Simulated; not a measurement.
# How long does r²SCAN take for CrPb2O5?

The system is a crystal of composition CrPb2O5. A run at the r²SCAN level (16 atoms, 4×4×3 k mesh) took 86 s, on 1 thread of an Arm Neoverse V1.

Cell: 16 atoms, space group C2/m, edges of 7.554, 7.554 and 7.137 Å, angles of 113.3°, 113.3° and 44.1°, 16.03 Å³ per atom. Single points with forces, stress, populations and field gradients, run with an electronic-structure code. Settings: a 4×4×3 k mesh. Each one ran with 1 thread of an Arm Neoverse V1.

| Method | Basis | Gap (eV) | Pressure (GPa) | Largest force (eV/Å) | Wall time | Notes |
| --- | --- | --- | --- | --- | --- | --- |
| PBE+SOC | fully relativistic PAW, 420 eV | 1.62 | 2.6 | 0.048 | 7.2 min | noncollinear spin |
| r²SCAN | PAW, 500 eV | 1.73 | −1.3 | 0.553 | 86 s | no spin polarisation |

No cost ratio is given, since the runs differ in settings.

The r²SCAN run was launched with `dft run input.yaml --threads 1 --pin off --max-ram 3072MiB --backend cpu --events-out ev --progress --plain --runs-dir out`.

Each time is the wall time of a single run on a shared host, where other jobs can slow it. The times of the program are those of a development build of December 2026. With spin, its times can include a search for a lower state. Gaps are read on the k mesh, which can miss the band edges. The results hold for the settings shown, and need not be converged.
